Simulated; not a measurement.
# What r²SCAN and CCSD(T) cost for C4H4ClFO

C4H4ClFO (SMILES CC(=CF)C(=O)Cl) has 11 atoms, and is taken here as neutral and with spin multiplicity 1. A run at the CCSD(T)/def2-SVP level (122 basis functions) needed 26 s, on 2 threads of an Intel Xeon at 2.7 GHz. Every run below took under a minute.

Neighbour distances include: C–Cl 1.80 Å, C–F 1.32 Å, C–O 1.19 Å, C–C 1.34 to 1.50 Å. Single points, computed with an electronic-structure code. Each run used 2 threads of an Intel Xeon at 2.7 GHz.
- MP2 (def2-TZVPP, 284 functions; 11 frozen orbitals): 14 s; energy −789.03392 hartree, correlation energy −1.30786 hartree
- CCSD(T) (def2-SVP, 122 functions; 11 frozen orbitals): 26 s; energy −788.28566 hartree, correlation energy −1.10659 hartree

No cost ratio is given, since the runs differ in settings.

Another geometry was used too. Neighbour distances include: C–Cl 1.77 Å, C–F 1.33 Å, C–O 1.19 Å, C–C 1.34 to 1.50 Å. Single point, computed with an electronic-structure code. Settings: def2-SVP (122 functions); no search from other starts. r²SCAN-D4 took 1.9 s on 2 threads of an Intel Xeon at 2.7 GHz. Result: energy −789.49703 hartree.

The CCSD(T)/def2-SVP run was launched with `dft run input.yaml --threads 2 --pin off --max-ram 4350MiB --events-out events.jsonl --progress --plain --runs-dir runs`.

Each time is the wall time of a single run on a shared host, where other jobs can slow it. The program was a development build of December 2026, and later builds may differ in speed. Unless noted, its times include a search for a lower state from other starts. Results belong to these settings; their convergence is not shown here.
